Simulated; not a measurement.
# C8H20O4V: results and run times by method

C8H20O4V has 33 atoms, and is taken here as neutral and with spin multiplicity 2. A run at the RPA@PBE/def2-TZVP level (537 basis functions) needed 14 s, on one NVIDIA H100 GPU and 2 threads of an AMD EPYC 7R13 (Zen 3), building on an earlier run.

Neighbour distances include: V–O 1.78 to 1.79 Å, V–C 2.86 Å, C–O 1.42 Å, C–C 1.52 to 1.53 Å. Single points, run with an electronic-structure code. Settings: def2-TZVP (537 functions); unrestricted; no search from other starts; started from an earlier run. Each one ran with one NVIDIA H100 GPU and 2 threads of an AMD EPYC 7R13 (Zen 3).

| Method | Energy (hartree) | Correlation energy (hartree) | Dipole (D) | Wall time | Notes |
| --- | --- | --- | --- | --- | --- |
| PBE-D4 | −1561.24982 | – | 0.11 | 4.6 s | density fitting; also forces |
| r²SCAN-D4 | −1561.84005 | – | – | 6.5 s | density fitting |
| PBE0-D4 | −1561.27531 | – | – | 5.5 s | density fitting |
| MP2 | −1559.98996 | −2.75300 | – | 8.5 s | 17 frozen orbitals |
| RPA@PBE | −1561.42841 | −4.42217 | – | 14 s | 17 frozen orbitals |

No ratio to PBE-D4 is drawn for the higher levels, since the runs differ in settings.

The RPA@PBE run was launched with `dft run in.yaml --threads 2 --pin off --events-out ev --progress --plain --max-ram 32768MiB --backend cuda --devices 0, --max-vram 18GiB`.

Times are wall-clock times, each measured once on a host shared with other jobs, which makes it rough. Other jobs may have used the GPU too. The times of the program are those of a development build of December 2026. Results belong to these settings; their convergence is not shown here.
